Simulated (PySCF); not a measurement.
# C3H10BP: results and run times by method

C3H10BP (SMILES C=C(C)[BH2-][PH3]) has 15 atoms, and is taken here with a charge of −1 and with spin multiplicity 2. A run at the B3LYP-D3(BJ)/ma-def2-TZVP level (241 basis functions) finished in 97 s in PySCF, on 1 thread of an Intel Xeon at 2.5 GHz. Every run below took under five minutes.

Neighbour distances include: B–P 1.97 Å, C–C 1.35 to 1.50 Å, B–C 1.60 Å, P–H 1.43 to 1.44 Å. Single points, run with PySCF 2.14.0 (with in-house routines). Settings: unrestricted; density fitting. Hardware for each run: 1 thread of an Intel Xeon at 2.5 GHz.
- OPBE (pcseg-1, 124 functions; continuum solvent, tetrahydrofuran): 26 s; energy −486.37146 hartree
- B3LYP-D3(BJ) (ma-def2-TZVP, 241 functions; continuum solvent, dimethylsulfoxide): 97 s; energy −486.65804 hartree
- M06 (def2-SV(P), 94 functions): 80 s; energy −486.05131 hartree

No ratio to OPBE/pcseg-1 is drawn for B3LYP-D3(BJ)/ma-def2-TZVP or M06/def2-SV(P), since the runs differ in settings. The highest filled level lies above zero in at least one run, where the extra charge is then held only by the finite basis.

Each time is the wall time of a single run on a shared host, where other jobs can slow it. Results belong to these settings; their convergence is not shown here.
